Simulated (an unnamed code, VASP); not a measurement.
# La2InP3 at 2 levels of theory: results, times and hardware

The system is a periodic cell of composition La2InP3. A relaxation of cell and atoms at the r²SCAN+rVV10 level (6 atoms, 4×4×6 k mesh) took 97 min in VASP, with 1 MPI rank on an AMD EPYC (Zen 5).

Starting cell: 6 atoms, edges of 7.012, 7.012 and 4.148 Å, angles of 106.8°, 106.8° and 50.4°, 24.81 Å³ per atom. Relaxation of cell and atoms, computed with VASP 6.6.1. Settings: plane waves to 550 eV with PAW (In_d, La, P); a 4×4×6 k mesh; no spin polarisation. r²SCAN+rVV10 took 97 min with 1 MPI rank on an AMD EPYC (Zen 5). Result: relaxed volume 25.47 Å³/atom, gap 0.49 eV.

The time of r²SCAN+rVV10 includes a first relaxation with PBE, which took 18 min.

Starting cell: 6 atoms, space group C2/m, edges of 7.240, 7.240 and 4.418 Å, angles of 91.1°, 91.1° and 47°, 28.23 Å³ per atom. Relaxation of cell and atoms, computed with the unnamed code. Settings: plane waves to 420 eV with PAW; a 4×4×6 k mesh; no spin polarisation; PBEsol. Result: relaxed volume 24.81 Å³/atom, gap 0.12 eV.

Each step of the r²SCAN+rVV10 run was launched with `mpirun -np 1 vasp_std > vasp.out`.

Each time is the wall time of a single run on a host shared with other jobs, which makes it rough. Gaps are read on the k mesh, which can miss the band edges. The results hold for the settings shown, and need not be converged.
